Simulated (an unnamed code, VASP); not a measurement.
The cost of calculations on Cu5I5

The system is a slab of composition Cu5I5. A run at the HSE06 level (10 atoms, 4×4×1 k mesh) needed 3.9 min in the unnamed code, on 8 threads of an Arm Neoverse V1.

Cell: 10 atoms, edges of 5.939, 4.200 and 24.711 Å, angles of 90°. Single point, computed with the unnamed code. Settings: plane waves to 420 eV with PAW (an earlier set); a 4×4×1 k mesh; no spin polarisation. HSE06 took 3.9 min on 8 threads of an Arm Neoverse V1. Result: gap 2.94 eV.

Another structure of this composition: 10 atoms, edges of 4.298, 4.298 and 28.676 Å, angles of 90°. Single point with forces and stress, computed with VASP 6.6.1. Settings: plane waves to 520 eV with PAW (Cu, I); a 6×6×1 k mesh; no spin polarisation; PBE. Result: no gap, largest force 0.629 eV/Å.

The forces show that the atoms are well away from equilibrium.

The HSE06 run was launched with:
    dft run input.yaml --threads 8 --pin off --max-ram 18432MiB --backend cpu --events-out ev --progress --plain --runs-dir out

Times are wall-clock times, each measured once on a shared host, where other jobs can slow it. The times of the unnamed code are those of a development build of December 2026. Gaps lie between the cell's highest filled and lowest empty level on the k mesh. Results belong to these settings; their convergence is not shown here.
